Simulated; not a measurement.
# Timings for C4H7F3Ge: r²SCAN, CCSD(T) and more

C4H7F3Ge (SMILES [F][GeH2][CH]=CCC(F)F) has 15 atoms, and is taken here as neutral and with spin multiplicity 1. A run at the CCSD(T)/def2-SVP level (165 basis functions) finished in 94 s, on 4 threads of an Arm Neoverse V1. Every run below took under five minutes.

Neighbour distances include: Ge–F 1.75 Å, Ge–C 1.93 Å, C–F 1.36 Å, C–C 1.34 to 1.52 Å. Single points, run with an electronic-structure code. Each run used 4 threads of an Arm Neoverse V1.
- MP2 (def2-TZVPP, 363 functions; 16 frozen orbitals): 13 s; energy −2531.10016 hartree, correlation energy −1.65375 hartree
- CCSD(T) (def2-SVP, 165 functions; 16 frozen orbitals): 94 s; energy −2530.03202 hartree, correlation energy −1.40182 hartree

No ratio is drawn from the two times, since the runs differ in settings.

Another geometry was used too. Neighbour distances include: Ge–F 1.75 Å, Ge–C 1.95 Å, C–F 1.35 to 1.36 Å, C–C 1.33 to 1.52 Å. Single point, run with an electronic-structure code. Settings: def2-SVP (165 functions); no search from other starts. r²SCAN-D4 took 2.5 s on 4 threads of an Arm Neoverse V1. Result: energy −2532.34299 hartree.

The CCSD(T)/def2-SVP run was launched with `dft run input.yaml --threads 4 --pin off --max-ram 7830MiB --events-out events.jsonl --progress --plain --runs-dir runs`.

Each time is the wall time of a single run on a shared host, where other jobs can slow it. The program was a development build of December 2026, and later builds may differ in speed. Unless noted, its times include a search for a lower state from other starts. Results belong to these settings; their convergence is not shown here.
